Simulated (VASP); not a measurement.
Al2Si2H4O9: results and run times by method

The system is a periodic cell of composition Al2Si2H4O9. A run at the r²SCAN level (34 atoms, 5×5×2 k mesh) finished in 6.6 min in VASP, on one NVIDIA H100 GPU and 4 MPI ranks on an AMD EPYC 7R13 (Zen 3). Every run below took under ten minutes.

Cell: 34 atoms, space group Cc, edges of 5.227, 5.227 and 14.903 Å, angles of 98°, 98° and 60.1°, 10.24 Å³ per atom. Single points with forces, stress and field gradients, computed with VASP 6.6.1. Settings: a 5×5×2 k mesh; no spin polarisation.

Method  Basis                       Gap (eV)  Pressure (GPa)  Largest force (eV/Å)  Wall time  Hardware
revPBE  PAW (Al, H, O, Si), 520 eV  5.07      2.0             0.371                 2.0 min    1 × NVIDIA H100 + 1 MPI rank, AMD EPYC 7R13 (Zen 3)
r²SCAN  PAW (Al, H, O, Si), 580 eV  5.51      −5.4            0.504                 6.6 min    1 × NVIDIA H100 + 4 MPI ranks, AMD EPYC 7R13 (Zen 3)

No cost ratio is given, since the runs differ in hardware and settings. The time of r²SCAN includes a first step with PBE, which took 3.1 min. A busy host probably lengthened the runs of revPBE and r²SCAN.

Each step of the r²SCAN run was launched with:
    mpirun -np 4 vasp_std > vasp.out

Each time is the wall time of a single run on a shared host, where other jobs can slow it. Other jobs may have used the GPU too. Gaps are read on the k mesh, which can miss the band edges. Results belong to these settings; their convergence is not shown here.
